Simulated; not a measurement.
The cost of calculations on LuInBr6

The system is a periodic cell of composition LuInBr6. A relaxation of cell and atoms at the r²SCAN+rVV10 level (8 atoms, 4×4×2 k mesh) finished in 2.4 min, on 4 threads of an Arm Neoverse V2. Every run below took under five minutes.

Starting cell: 8 atoms, edges of 5.483, 5.483 and 10.362 Å, angles of 90°, 90° and 91°, 38.93 Å³ per atom. Relaxation of cell and atoms, run with an electronic-structure code. Settings: plane waves to 500 eV with PAW; a 4×4×2 k mesh; no spin polarisation. r²SCAN+rVV10 took 2.4 min on 4 threads of an Arm Neoverse V2. Result: relaxed volume 39.39 Å³/atom, gap 1.50 eV.

Starting cell: 8 atoms, space group P1, edges of 5.508, 5.539 and 10.394 Å, angles of 89.5°, 89.3° and 90.3°, 39.63 Å³ per atom. Relaxation of cell and atoms, run with an electronic-structure code. Settings: plane waves to 420 eV with PAW; a 4×4×2 k mesh; no spin polarisation. PBEsol took 48 s on 4 threads of an Arm Neoverse V2. Result: relaxed volume 38.95 Å³/atom, gap 0.93 eV.

The r²SCAN+rVV10 run was launched with:
    dft run input.yaml --threads 4 --pin off --max-ram 4608MiB --backend cpu --events-out ev --progress --plain --runs-dir out

Each time is the wall time of a single run on a shared host, where other jobs can slow it. The times of the program are those of a development build of December 2026. Gaps are read on the k mesh, which can miss the band edges. The results hold for the settings shown, and need not be converged.
